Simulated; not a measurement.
# Timings for TaF4: PBE and r²SCAN

The system is a crystal of composition TaF4. A run at the r²SCAN level (5 atoms, 10×10×10 k mesh) needed 26 s, on 1 thread of an Arm Neoverse V2. Every run below took under five minutes.

Cell: 5 atoms, space group I4/mmm, edges of 5.390 Å, angles of 135.1°, 135.1° and 65.4°, 15.40 Å³ per atom. Single points with forces and stress, run with an electronic-structure code. Settings: a 10×10×10 k mesh; no spin polarisation. Each one ran with 1 thread of an Arm Neoverse V2.

| Method | Basis | Gap (eV) | Pressure (GPa) | Largest force (eV/Å) | Wall time | Notes |
| --- | --- | --- | --- | --- | --- | --- |
| PBE | PAW, 420 eV | none | 0.0 | 0.000 | 68 s | also bands on a path, DOS, Bader charges, populations and fields on a grid |
| r²SCAN | PAW, 500 eV | none | −3.8 | 0.361 | 26 s |  |

No cost ratio is given, since the runs differ in settings.

The r²SCAN run was launched with `dft run input.yaml --threads 1 --pin off --max-ram 2560MiB --backend cpu --events-out ev --progress --plain --runs-dir out`.

Each time is the wall time of a single run on a shared host, where other jobs can slow it. The times of the program are those of a development build of December 2026. Results belong to these settings; their convergence is not shown here.
